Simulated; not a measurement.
Si2H5O: results and run times by method

Si2H5O has 8 atoms, and is taken here with a charge of +1 and with spin multiplicity 1. A run at the CCSD(T)/def2-TZVPP level (185 basis functions) needed 45 s, on 2 threads of an Arm Neoverse N1.

Neighbour distances: Si–O 1.80 to 1.82 Å, Si–H 1.47 to 1.51 Å, O–H 0.97 Å. Single points, computed with an electronic-structure code. Settings: def2-TZVPP (185 functions). Each run used 2 threads of an Arm Neoverse N1.

Method     Energy (hartree)  Correlation energy (hartree)  HOMO–LUMO gap (eV)  Wall time  Notes
PBE-D4     −656.59771        –                             –                   3.1 s
r²SCAN-D4  −656.88447        –                             –                   6.5 s
B3LYP-D4   −657.04269        –                             –                   4.2 s
PBE0-D4    −656.65554        –                             4.70                4.2 s
ωB97M-V    −656.91598        –                             –                   14 s
CCSD(T)    −655.96641        −0.51804                      –                   45 s       11 frozen orbitals

With matching settings and hardware, r²SCAN-D4 took about 2.1 times as long as PBE-D4, ωB97M-V about 4.4 times and CCSD(T) about 15 times.

The CCSD(T) run was launched with:
    dft run in.yaml --threads 2 --pin off --events-out ev --progress --plain --max-ram 4352MiB

Times are wall-clock times, each measured once on a shared host, where other jobs can slow it. The program was a development build of December 2026, and later builds may differ in speed. Unless noted, its times include a search for a lower state from other starts. Results belong to these settings; their convergence is not shown here.
